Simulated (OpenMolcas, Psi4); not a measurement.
Timings for InHF2: PBE, MP3 and more

InHF2 has 4 atoms, and is taken here with a charge of +1 and with spin multiplicity 2. A run at the MP3/def2-TZVP level (118 basis functions) needed 59 s in Psi4, on 1 thread of an AMD EPYC 7R43 (Zen 3).

Neighbour distances: In–F 1.93 Å, In–H 1.68 Å. Single points, computed with Psi4 1.11. Settings: def2-TZVP (118 functions); unrestricted; core potential.

Method   Energy (hartree)  Correlation energy (hartree)  Wall time  Hardware                                               Notes
PBE      −389.94219        –                             39 s       1 thread, Intel Xeon Platinum 8259CL (Cascade Lake)
r²SCAN   −390.11097        –                             1.7 min    1 thread, AMD EPYC 7R43 (Zen 3)                        also forces
HF       −388.35066        –                             34 s       1 thread, Intel Xeon Platinum 8175M (Skylake)          also forces
B3LYP    −390.17750        –                             38 s       1 thread, AMD EPYC 7R43 (Zen 3)
HSE06    −389.93272        –                             1.7 min    1 thread, Intel Xeon Platinum 8259CL (Cascade Lake)    also forces
ωB97M-V  −389.99294        –                             1.8 min    1 thread, Intel Xeon Platinum 8488C (Sapphire Rapids)
B2PLYP   −389.78469        –                             44 s       1 thread, Intel Xeon Platinum 8488C (Sapphire Rapids)  6 frozen orbitals
MP2      −389.11907        −0.76841                      26 s       1 thread, Intel Xeon Platinum 8175M (Skylake)          6 frozen orbitals
MP3      −389.09321        −0.74255                      59 s       1 thread, AMD EPYC 7R43 (Zen 3)                        6 frozen orbitals

At the same numerical settings on the same kind of machine, B2PLYP took about 0.40 times as long as ωB97M-V. A ratio under one can come from fewer iterations or a quieter host. No ratio to ωB97M-V is drawn for MP2 or MP3, since the runs differ in hardware and settings.

The geometry is the same as above. Single points, run with OpenMolcas 26.06. Settings: def2-TZVP (118 functions); unrestricted; core potential. Each one ran with 1 thread of an Arm Neoverse V2.

Method  Energy (hartree)
PBE     −389.94218
r²SCAN  −390.11067
HF      −388.35066
PBE0    −389.91483

The MP3 run was launched with:
    psi4 -n 1 calc.inp calc.out

Each time is the wall time of a single run on a host shared with other jobs, which makes it rough. Results belong to these settings; their convergence is not shown here.
